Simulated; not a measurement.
# The cost of calculations on CsZrCuSe3

The system is a crystal of composition CsZrCuSe3. A run at the HSE06 level (12 atoms, 4×4×2 k mesh) finished in 2.7 min, on one NVIDIA H100 GPU and 2 threads of an AMD EPYC 7R13 (Zen 3). Every run below took under five minutes.

Cell: 12 atoms, space group Cmcm, edges of 8.290, 8.290 and 10.263 Å, angles of 90°, 90° and 152.6°, 27.08 Å³ per atom. Single points with forces, stress and bands on a path, run with an electronic-structure code. Settings: no spin polarisation. Each run used one NVIDIA H100 GPU and 2 threads of an AMD EPYC 7R13 (Zen 3).

| Method | Basis | k mesh | Gap (eV) | Pressure (GPa) | Largest force (eV/Å) | Wall time |
| --- | --- | --- | --- | --- | --- | --- |
| PBE | PAW, 420 eV | 6×6×4 | 0.30 | 0.9 | 0.187 | 12 s |
| r²SCAN | PAW, 500 eV | 6×6×4 | 0.54 | 0.0 | 0.005 | 9.7 s |
| HSE06 | PAW, 420 eV | 4×4×2 | 1.05 | 0.1 | 0.174 | 2.7 min |
| PBE0 | PAW, 420 eV | 4×4×2 | 1.73 | 0.0 | 0.174 | 2.9 min |

No ratio to PBE is drawn for r²SCAN, HSE06 or PBE0, since the runs differ in settings.

Starting cell: 12 atoms, space group Cmcm, edges of 8.381, 8.381 and 10.277 Å, angles of 90°, 90° and 152.7°, 27.56 Å³ per atom. Relaxation of cell and atoms, run with an electronic-structure code. Further output: fields on a grid. Settings: plane waves to 500 eV with PAW; a 6×6×2 k mesh; no spin polarisation. r²SCAN took 35 s on one NVIDIA H100 GPU and 2 threads of an AMD EPYC 7R13 (Zen 3). Result: relaxed volume 27.08 Å³/atom, gap 0.53 eV.

Each time is the wall time of a single run on a shared host, where other jobs can slow it. Other jobs may have used the GPU too. The times of the program are those of a development build of December 2026. Gaps are read on the k mesh, which can miss the band edges. Results belong to these settings; their convergence is not shown here.
